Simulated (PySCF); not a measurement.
# How long does B3LYP take for C15H10O3?

C15H10O3 (SMILES O=c1c(O)c(-c2ccccc2)oc2ccccc12) has 28 atoms, and is taken here as neutral and with spin multiplicity 1. An NMR calculation at the B3LYP/pcSseg-1 level (356 basis functions) took 3.9 min in PySCF, on 1 thread of an AMD EPYC 9R14 (Zen 4).

Neighbour distances: C–O 1.23 to 1.36 Å, C–C 1.37 to 1.46 Å, O–H 0.98 Å, C–H 1.08 Å. NMR calculations, run with PySCF 2.14.0 (with in-house routines). Settings: pcSseg-1 (356 functions); density fitting. Each run used 1 thread of an AMD EPYC 9R14 (Zen 4).

| Method | Mean C shielding (ppm) | Mean H shielding (ppm) | HOMO–LUMO gap (eV) | Wall time | Notes |
| --- | --- | --- | --- | --- | --- |
| PBE | 45.9 | 23.56 | 2.59 | 6.2 min |  |
| B3LYP | 41.8 | 23.75 | 3.92 | 3.9 min |  |
| PBE0 | 47.6 | 23.51 | 4.26 | 5.8 min | also fields on a grid |

No ratio to PBE is drawn for B3LYP or PBE0, because of different settings or possibly different loads on the hosts. A busy host probably lengthened the runs of PBE, B3LYP and PBE0.

Each time is the wall time of a single run on a host shared with other jobs, which makes it rough. The results hold for the settings shown, and need not be converged.
